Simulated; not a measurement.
# What PBE and MP2 cost for C12H24Br3MoO3

C12H24Br3MoO3 has 43 atoms, and is taken here as neutral and with spin multiplicity 4, which need not be its ground state. A run at the MP2/def2-SVP level (457 basis functions) needed 14 s, on one NVIDIA H100 GPU and 4 threads of an AMD EPYC 7R13 (Zen 3), building on an earlier run. Every run below took under a minute.

Neighbour distances include: Mo–Br 2.53 Å, Mo–O 2.24 Å, C–O 1.45 to 1.47 Å, C–C 1.52 to 1.53 Å. Single points, run with an electronic-structure code. Settings: unrestricted; no search from other starts; core potential; started from an earlier run. Each run used one NVIDIA H100 GPU and 4 threads of an AMD EPYC 7R13 (Zen 3).

| Method | Basis | Energy (hartree) | Correlation energy (hartree) | Dipole (D) | Wall time | Notes |
| --- | --- | --- | --- | --- | --- | --- |
| PBE-D4 | def2-TZVP (793 functions) | −8486.53353 | – | 11.16 | 8.5 s | density fitting; also forces |
| B97M-V | def2-TZVP (793 functions) | −8487.09664 | – | – | 14 s | density fitting |
| r²SCAN-D4 | def2-TZVP (793 functions) | −8488.13792 | – | – | 10 s | density fitting |
| PBE0-D4 | def2-TZVP (793 functions) | −8486.84838 | – | – | 9.0 s | density fitting |
| MP2 | def2-SVP (457 functions) | −8479.75883 | −3.24087 | – | 14 s | 42 frozen orbitals |

No ratio to PBE-D4/def2-TZVP is drawn for the higher levels, since the runs differ in settings.

The MP2/def2-SVP run was launched with `dft run in.yaml --threads 4 --pin off --events-out ev --progress --plain --max-ram 66560MiB --backend cuda --devices 0, --max-vram 37GiB`.

Each time is the wall time of a single run on a host shared with other jobs, which makes it rough. Other jobs may have used the GPU too. The times of the program are those of a development build of December 2026. The results hold for the settings shown, and need not be converged.
